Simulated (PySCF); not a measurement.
# C7H12BN at 2 levels of theory: results, times and hardware

C7H12BN (SMILES CC#C[BH2-][N+]#CCCC) has 21 atoms, and is taken here as neutral and with spin multiplicity 1. An NMR calculation at the PBE0/pcSseg-1 level (213 basis functions) took 2.3 min in PySCF, on 1 thread of an Intel Xeon at 2.5 GHz. Every run below took under five minutes.

Neighbour distances include: C–N 1.15 Å, C–C 1.22 to 1.53 Å, B–N 1.56 Å, B–C 1.57 Å. NMR calculations, computed with PySCF 2.14.0 (with in-house routines). Settings: pcSseg-1 (213 functions); density fitting. Each one ran with 1 thread of an Intel Xeon at 2.5 GHz.
- CAM-B3LYP: 2.1 min; mean C shielding 129.1 ppm, mean H shielding 29.55 ppm, HOMO–LUMO gap 7.86 eV
- PBE0 (also field gradients and fields on a grid): 2.3 min; mean C shielding 131.2 ppm, mean H shielding 29.44 ppm, HOMO–LUMO gap 5.45 eV

No ratio is drawn from the two times, since the runs differ in settings.

Times are wall-clock times, each measured once on a shared host, where other jobs can slow it. The results hold for the settings shown, and need not be converged.
